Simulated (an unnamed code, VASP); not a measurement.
# Timings for PdTeSe: PBE, HSE06 and more

The system is a slab of composition PdTeSe. A run at the HSE06 level (3 atoms, 6×6×1 k mesh) needed 3.5 min in the unnamed code, on 4 threads of an Arm Neoverse V1.

Cell: 3 atoms, edges of 3.843, 3.843 and 30.368 Å, angles of 90°, 90° and 120°. Single points with forces, stress and bands on a path, computed with the unnamed code. Settings: no spin polarisation.

| Method | Basis | k mesh | Gap (eV) | Largest force (eV/Å) | Wall time | Hardware |
| --- | --- | --- | --- | --- | --- | --- |
| PBE | PAW, 420 eV | 12×12×1 | 0.44 | 0.157 | 13 s | 4 threads, Arm Neoverse V1 |
| r²SCAN | PAW, 500 eV | 12×12×1 | 0.55 | 0.002 | 21 s | 4 threads, Arm Neoverse V1 |
| HSE06 | PAW, 420 eV | 6×6×1 | 0.84 | 0.275 | 3.5 min | 4 threads, Arm Neoverse V1 |
| HSE06 | PAW, 420 eV | 6×6×1 | 0.84 | 0.275 | 85 s | 1 × NVIDIA H100 + 2 threads, AMD EPYC 7R13 (Zen 3) |
| PBE0 | PAW, 420 eV | 6×6×1 | 1.47 | 0.276 | 3.5 min | 4 threads, Arm Neoverse V1 |

No ratio to PBE is drawn for the higher levels, since the runs differ in hardware or settings.

The cell is the same as above. Single points with forces and stress, run with VASP 6.6.1. Settings: a 6×6×1 k mesh; no spin polarisation.

| Method | Basis | Gap (eV) | Largest force (eV/Å) | Hardware | Notes |
| --- | --- | --- | --- | --- | --- |
| PBEsol | PAW (Pd, Se, Te), 520 eV | 0.43 | 0.365 | 1 MPI rank, AMD EPYC 7R43 (Zen 3) |  |
| r²SCAN | PAW (Pd, Se, Te), 520 eV | 0.56 | 0.018 | 1 MPI rank, AMD EPYC 7R43 (Zen 3) |  |
| PBE0 | PAW (Pd, Se, Te), 400 eV | 1.49 | 0.309 | 1 MPI rank, Intel Xeon | also fields on a grid |

The gap is 0.13 eV wider with r²SCAN than with PBEsol.

Another structure of this composition, at the start: 3 atoms, edges of 3.895, 3.895 and 30.368 Å, angles of 90°, 90° and 120°. Relaxations of the atoms and part of the cell, computed with the unnamed code. Settings: a 12×12×1 k mesh; no spin polarisation. Each run used 4 threads of an Arm Neoverse V1.

| Method | Basis | Gap (eV) | Wall time | Notes |
| --- | --- | --- | --- | --- |
| LDA | PAW, 420 eV | 0.42 | 47 s | also fields on a grid |
| r²SCAN | PAW, 500 eV | 0.55 | 90 s |  |

No cost ratio is given, since the runs differ in settings.

Another structure of this composition, at the start: 3 atoms, edges of 4.023, 4.023 and 30.858 Å, angles of 90°, 90° and 120°. Relaxation of the atoms and part of the cell, run with the unnamed code. Settings: plane waves to 420 eV with PAW; a 6×6×1 k mesh; no spin polarisation. HSE06 took 8.1 min on 4 threads of an Arm Neoverse V2. Result: gap 0.08 eV.

The HSE06 (single point, CPU) run was launched with `dft run input.yaml --threads 4 --pin off --max-ram 5529MiB --backend cpu --events-out ev --progress --plain --runs-dir out`.

Each time is the wall time of a single run on a host shared with other jobs, which makes it rough. Other jobs may have used the GPU too. The unnamed code was a development build of December 2026, and later builds may differ in speed. Gaps lie between the cell's highest filled and lowest empty level on the k mesh. The results hold for the settings shown, and need not be converged.
